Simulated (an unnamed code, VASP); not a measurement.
# Timings for Pb8Te8: HSE06 and more

The system is a slab of composition Pb8Te8. A run at the HSE06 level (16 atoms, 4×4×1 k mesh) needed 43 s in the unnamed code, on one NVIDIA GB300 GPU and 8 threads of an Arm Neoverse V2.

Cell: 16 atoms, edges of 4.554, 4.554 and 35.540 Å, angles of 90°. Single points with forces, populations and analysis of states, run with the unnamed code. Settings: a 4×4×1 k mesh; no spin polarisation. Each one ran with one NVIDIA GB300 GPU and 8 threads of an Arm Neoverse V2.

| Method | Basis | Gap (eV) | Largest force (eV/Å) | Wall time |
| --- | --- | --- | --- | --- |
| r²SCAN | PAW, 500 eV | 1.19 | 0.092 | 4.4 s |
| HSE06 | PAW, 420 eV | 1.31 | 0.064 | 43 s |

No cost ratio is given, since the runs differ in settings.

The cell is the same as above. Single points with forces and stress, computed with VASP 6.6.1. Settings: plane waves to 520 eV with PAW (Pb_d, Te); no spin polarisation.

| Method | k mesh | Gap (eV) | Largest force (eV/Å) | Hardware | Notes |
| --- | --- | --- | --- | --- | --- |
| PBEsol | 6×6×1 | 0.87 | 0.018 | 4 MPI ranks, virtual AMD Turin | also fields on a grid |
| r²SCAN | 4×4×1 | 1.19 | 0.099 | 1 MPI rank, AMD EPYC (Zen 5) |  |

r²SCAN includes a first step with PBE.

Another structure of this composition, at the start: 16 atoms, edges of 4.591, 6.492 and 30.067 Å, angles of 90°. Relaxation of the atoms, computed with the unnamed code. Settings: plane waves to 500 eV with PAW (an earlier set); an 8×6×1 k mesh; no spin polarisation. r²SCAN+rVV10 took 9.5 min on 4 threads of an Intel Xeon 6975P-C (Granite Rapids). Result: gap 1.03 eV.

The HSE06 run was launched with `dft run in.yaml --threads 8 --pin off --max-ram 118750MiB --runs-dir r --events-out ev --progress --plain --backend cuda --devices 0,`.

Each time is the wall time of a single run on a host shared with other jobs, which makes it rough. Other jobs may have used the GPU too. The times of the unnamed code are those of a development build of December 2026. Gaps lie between the cell's highest filled and lowest empty level on the k mesh. Results belong to these settings; their convergence is not shown here.
